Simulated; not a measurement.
# What PBE and HSE06 cost for Ge2TeSe

The system is a crystal of composition Ge2TeSe. A run at the HSE06 level (4 atoms, 4×4×4 k mesh) needed 56 s, on 2 threads of an AMD EPYC 9R45 (Zen 5). Every run below took under a minute.

Cell: 4 atoms, space group P4/mmm, edges of 4.105, 4.105 and 5.825 Å, angles of 90°, 24.54 Å³ per atom. Single points with forces, stress and bands on a path, computed with an electronic-structure code. Settings: no spin polarisation. Each run used 2 threads of an AMD EPYC 9R45 (Zen 5).

| Method | Basis | k mesh | Gap (eV) | Pressure (GPa) | Wall time |
| --- | --- | --- | --- | --- | --- |
| PBE | PAW, 420 eV | 6×6×4 | none | 1.2 | 2.1 s |
| r²SCAN | PAW, 500 eV | 6×6×4 | none | 0.0 | 2.9 s |
| HSE06 | PAW, 420 eV | 4×4×4 | 0.17 | −0.5 | 56 s |

No ratio to PBE is drawn for r²SCAN or HSE06, since the runs differ in settings.

Starting cell: 4 atoms, space group P4/mmm, edges of 4.133, 4.133 and 5.868 Å, angles of 90°, 25.05 Å³ per atom. Relaxation of cell and atoms, computed with an electronic-structure code. Further output: fields on a grid. Settings: plane waves to 500 eV with PAW; a 6×6×4 k mesh; no spin polarisation. r²SCAN took 9.6 s on 2 threads of an AMD EPYC 9R45 (Zen 5). Result: relaxed volume 24.54 Å³/atom, gap 0.10 eV.

The HSE06 run was launched with `dft run input.yaml --threads 2 --pin off --max-ram 2211MiB --backend cpu --events-out ev --progress --plain --runs-dir out`.

Each time is the wall time of a single run on a shared host, where other jobs can slow it. The times of the program are those of a development build of December 2026. Gaps are read on the k mesh, which can miss the band edges. Results belong to these settings; their convergence is not shown here.
